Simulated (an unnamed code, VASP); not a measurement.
# How long does r²SCAN take for Cu2O3?

The system is a crystal of composition Cu2O3. A relaxation of cell and atoms at the r²SCAN+rVV10 level (10 atoms, 8×8×4 k mesh) needed 2.4 min in the unnamed code, on 4 threads of an Arm Neoverse V2.

Starting cell: 10 atoms, space group C2/m, edges of 6.235, 6.235 and 5.685 Å, angles of 102.2°, 102.2° and 27.9°, 10.08 Å³ per atom. Relaxation of cell and atoms, computed with the unnamed code. Settings: plane waves to 500 eV with PAW; an 8×8×4 k mesh; no spin polarisation. r²SCAN+rVV10 took 2.4 min on 4 threads of an Arm Neoverse V2. Result: relaxed volume 9.98 Å³/atom, no gap.

The cell is the same as at the start above. Single point with forces and stress, computed with VASP 6.6.1. Settings: plane waves to 600 eV with PAW (Cu, O); an 8×8×4 k mesh; no spin polarisation; PBEsol with 1 MPI rank on an AMD EPYC (Zen 5). Result: no gap, pressure 0.8 GPa, largest force 0.046 eV/Å.

The r²SCAN+rVV10 run was launched with `dft run input.yaml --threads 4 --pin off --max-ram 4608MiB --backend cpu --events-out ev --progress --plain --runs-dir out`.

Times are wall-clock times, each measured once on a shared host, where other jobs can slow it. The times of the unnamed code are those of a development build of December 2026. The results hold for the settings shown, and need not be converged.
